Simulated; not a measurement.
# How long does CCSD(T) take for C2H10N3Sc?

C2H10N3Sc has 16 atoms, and is taken here with a charge of +1 and with spin multiplicity 2. A run at the CCSD(T)/def2-TZVPP level (359 basis functions) needed 3.1 min, on one NVIDIA H100 GPU and 2 threads of an AMD EPYC 7R13 (Zen 3).

Neighbour distances include: Sc–N 1.99 to 2.00 Å, Sc–C 3.04 Å, C–N 1.44 Å, N–H 1.01 Å. Single points, run with an electronic-structure code. Settings: unrestricted. Each one ran with one NVIDIA H100 GPU and 2 threads of an AMD EPYC 7R13 (Zen 3).

| Method | Basis | Energy (hartree) | Correlation energy (hartree) | Wall time | Notes |
| --- | --- | --- | --- | --- | --- |
| PBE-D4 | def2-TZVPP (359 functions) | −1006.60143 | – | 14 s |  |
| r²SCAN-D4 | def2-TZVPP (359 functions) | −1006.94909 | – | 13 s |  |
| B3LYP-D4 | def2-TZVPP (359 functions) | −1007.15970 | – | 23 s |  |
| PBE0-D4 | def2-TZVPP (359 functions) | −1006.63790 | – | 29 s |  |
| ωB97M-V | def2-TZVPP (359 functions) | −1006.94126 | – | 27 s |  |
| B2PLYP | def2-TZVPP (359 functions) | −1006.74031 | – | 19 s | 10 frozen orbitals |
| MP2 | def2-QZVPP (678 functions) | −1006.01167 | −1.35821 | 21 s | 10 frozen orbitals |
| CCSD(T) | def2-TZVPP (359 functions) | −1005.99520 | −1.36708 | 3.1 min | 10 frozen orbitals |

No ratio to PBE-D4/def2-TZVPP is drawn for the higher levels, because of different settings or searches for a lower state.

The CCSD(T)/def2-TZVPP run was launched with `dft run in.yaml --threads 2 --pin off --events-out ev --progress --plain --max-ram 32768MiB --backend cuda --devices 0, --max-vram 18GiB`.

Times are wall-clock times, each measured once on a shared host, where other jobs can slow it. Other jobs may have used the GPU too. The times of the program are those of a development build of December 2026. Unless noted, its times include a search for a lower state from other starts. Results belong to these settings; their convergence is not shown here.
